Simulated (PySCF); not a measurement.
# ReO3F2 at 4 levels of theory: results, times and hardware

ReO3F2 has 6 atoms, and is taken here with a charge of −1 and with spin multiplicity 1. A run at the TPSSh level (102 basis functions) needed 19 s in PySCF, on 2 threads of an Intel Xeon at 2.5 GHz (Skylake/Cascade Lake), building on an earlier run. Every run below took under a minute.

Neighbour distances: Re–F 1.94 to 1.97 Å, Re–O 1.72 to 1.73 Å. Single points with forces, computed with PySCF 2.14.0. Settings: Re def2-SVP with ECP60, O def2-SVP, F def2-SVP (102 functions); density fitting; started from an earlier run. Hardware for each run: 2 threads of an Intel Xeon at 2.5 GHz (Skylake/Cascade Lake).
- TPSS: 22 s; energy −503.64152 hartree, HOMO–LUMO gap 4.29 eV
- HF: 6.6 s; energy −500.71832 hartree, HOMO–LUMO gap 13.59 eV
- TPSSh: 19 s; energy −503.55189 hartree, HOMO–LUMO gap 5.17 eV
- ωB97X: 16 s; energy −503.44967 hartree, HOMO–LUMO gap 10.94 eV

No ratio to TPSS is drawn for TPSSh or ωB97X, because of a start from an earlier run.

The TPSSh run was launched with `OMP_NUM_THREADS=2 python run.py`.

Each time is the wall time of a single run on a shared host, where other jobs can slow it. The results hold for the settings shown, and need not be converged.
